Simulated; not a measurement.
How long does r²SCAN take for MnCo2N2?

The system is a crystal of composition MnCo2N2. A run at the r²SCAN level (5 atoms, 12×12×6 k mesh) finished in 47 s, on 1 thread of an Arm Neoverse N1. Every run below took under a minute.

Cell: 5 atoms, space group P-3m1, edges of 2.878, 2.878 and 6.453 Å, angles of 90°, 90° and 120°, 9.26 Å³ per atom. Single points with forces and stress, run with an electronic-structure code. Settings: a 12×12×6 k mesh; no spin polarisation. Hardware for each run: 1 thread of an Arm Neoverse N1.

Method  Basis        Gap (eV)  Pressure (GPa)  Largest force (eV/Å)  Wall time  Notes
PBE     PAW, 420 eV  none      −11.6           0.358                 25 s       also fields on a grid
r²SCAN  PAW, 500 eV  none      −17.8           0.522                 47 s

No cost ratio is given, since the runs differ in settings.

The r²SCAN run was launched with:
    dft run input.yaml --threads 1 --pin off --max-ram 2560MiB --backend cpu --events-out ev --progress --plain --runs-dir out

Each time is the wall time of a single run on a host shared with other jobs, which makes it rough. The times of the program are those of a development build of December 2026. The results hold for the settings shown, and need not be converged.
